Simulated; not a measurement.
# K2Na6: results and run times by method

K2Na6 has 8 atoms, and is taken here with a charge of +1 and with spin multiplicity 2. A run at the RPA@PBE/def2-TZVP level (258 basis functions) took 27 s, on 4 threads of an Arm Neoverse V1, building on an earlier run. Every run below took under five minutes.

Neighbour distances: K–Na 3.85 to 4.36 Å, Na–Na 3.37 to 4.08 Å. Single points, run with an electronic-structure code. Settings: unrestricted; no search from other starts. Hardware for each run: 4 threads of an Arm Neoverse V1.

| Method | Basis | Energy (hartree) | Correlation energy (hartree) | Wall time | Notes |
| --- | --- | --- | --- | --- | --- |
| PBE | def2-TZVP (258 functions) | −2172.39553 | – | 14 s | started from an earlier run; also forces |
| r²SCAN | def2-TZVP (258 functions) | −2173.24981 | – | 1.7 min | started from an earlier run |
| HF | STO-3G (80 functions) | −2144.62855 | – | 0.95 s |  |
| HSE06 | def2-TZVP (258 functions) | −2172.52706 | – | 29 s | started from an earlier run |
| LC-ωPBE | def2-TZVP (258 functions) | −2172.79900 | – | 57 s | started from an earlier run |
| PBE0 | def2-TZVP (258 functions) | −2172.57236 | – | 30 s | started from an earlier run |
| PBE-QIDH | def2-TZVP (258 functions) | −2172.14344 | – | 51 s | 16 frozen orbitals; started from an earlier run |
| MP2 | def2-TZVP (258 functions) | −2170.72105 | −1.37037 | 31 s | 16 frozen orbitals; started from an earlier run |
| RPA@PBE | def2-TZVP (258 functions) | −2171.45312 | −2.14975 | 27 s | 16 frozen orbitals; started from an earlier run |

No ratio to PBE/def2-TZVP is drawn for the higher levels, since the runs differ in settings. ⟨S²⟩ of the unrestricted determinant reaches 1.81, against 0.75 for a pure spin state.

The RPA@PBE/def2-TZVP run was launched with `dft run in.yaml --threads 4 --pin off --events-out ev --progress --plain --max-ram 8704MiB`.

Each time is the wall time of a single run on a shared host, where other jobs can slow it. The program was a development build of December 2026, and later builds may differ in speed. The results hold for the settings shown, and need not be converged.
